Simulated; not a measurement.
# SiAsH2: results and run times by method

SiAsH2 has 4 atoms, and is taken here with a charge of +1 and with spin multiplicity 1. A run at the CCSD(T)/def2-TZVPP level (118 basis functions) needed 11 s, on 1 thread of an Arm Neoverse N1.

Neighbour distances: Si–As 2.09 Å, As–H 1.66 Å, Si–H 1.48 to 1.76 Å. Single points, computed with an electronic-structure code. Each run used 1 thread of an Arm Neoverse N1.

| Method | Basis | Energy (hartree) | Correlation energy (hartree) | HOMO–LUMO gap (eV) | Wall time | Notes |
| --- | --- | --- | --- | --- | --- | --- |
| PBE0 | def2-TZVPD (115 functions) | −2525.82286 | – | 4.53 | 5.7 s | also forces |
| CCSD(T) | def2-TZVPP (118 functions) | −2524.35653 | −0.39758 | – | 11 s | 14 frozen orbitals |

No ratio is drawn from the two times, since the runs differ in settings.

The CCSD(T)/def2-TZVPP run was launched with `dft run input.yaml --threads 1 --pin off --max-ram 2610MiB --events-out events.jsonl --progress --plain --runs-dir runs`.

Each time is the wall time of a single run on a host shared with other jobs, which makes it rough. The program was a development build of December 2026, and later builds may differ in speed. Unless noted, its times include a search for a lower state from other starts. The results hold for the settings shown, and need not be converged.
